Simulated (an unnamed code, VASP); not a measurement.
# What PBE and HSE06 cost for BeSi23O47

The system is a supercell of composition BeSi23O47. A run at the HSE06 level (71 atoms, 1×1×1 k mesh) finished in 8.4 min in VASP, on one NVIDIA H100 GPU and 4 MPI ranks on an AMD EPYC 7R13 (Zen 3).

Cell: 71 atoms, edges of 10.042, 10.042 and 11.019 Å, angles of 90°, 90° and 120°, 13.55 Å³ per atom. Single points with forces and stress, run with VASP 6.6.1. Settings: no spin polarisation.

| Method | Basis | k mesh | Gap (eV) | Pressure (GPa) | Largest force (eV/Å) | Wall time | Hardware | Notes |
| --- | --- | --- | --- | --- | --- | --- | --- | --- |
| PBE | PAW (Be, O, Si), 520 eV | 1×1×1 shifted | 4.44 | −0.1 | 0.079 | 10 min | 1 MPI rank, AMD EPYC (Zen 5) | symmetry off |
| r²SCAN | PAW (Be, O, Si), 580 eV | 1×1×1 | 4.58 | −5.3 | 0.439 | 3.0 min | 1 × NVIDIA H100 + 1 MPI rank, AMD EPYC 7R13 (Zen 3) |  |
| HSE06 | PAW (Be, O, Si), 520 eV | 1×1×1 | 5.75 | −5.4 | 0.538 | 8.4 min | 1 × NVIDIA H100 + 4 MPI ranks, AMD EPYC 7R13 (Zen 3) | PRECFOCK = Fast |

No ratio to PBE is drawn for r²SCAN or HSE06, since the runs differ in hardware and settings. The times of r²SCAN and HSE06 include a first step with PBE, which took 64 s and 2.0 min. A busy host probably lengthened the run of r²SCAN.

The cell is the same as above. Single points with forces, computed with the unnamed code. Settings: no spin polarisation. Each run used 8 threads of an Arm Neoverse V1.

| Method | Basis | k mesh | Gap (eV) | Largest force (eV/Å) |
| --- | --- | --- | --- | --- |
| PBE | PAW (an earlier set), 420 eV | 1×1×1 shifted | 4.47 | 0.033 |
| r²SCAN | PAW (an earlier set), 500 eV | 1×1×1 | 4.61 | 0.481 |
| HSE06 | PAW (an earlier set), 420 eV | 1×1×1 | 5.77 | 0.576 |

No ratio to PBE is drawn for r²SCAN or HSE06, since the runs differ in settings.

Each step of the HSE06 (VASP) run was launched with `mpirun -np 4 vasp_gam > vasp.out`.

Times are wall-clock times, each measured once on a host shared with other jobs, which makes it rough. Other jobs may have used the GPU too. Gaps lie between the cell's highest filled and lowest empty level on the k mesh. The 1×1×1 mesh is coarse, and a denser one would cost more. Results belong to these settings; their convergence is not shown here.
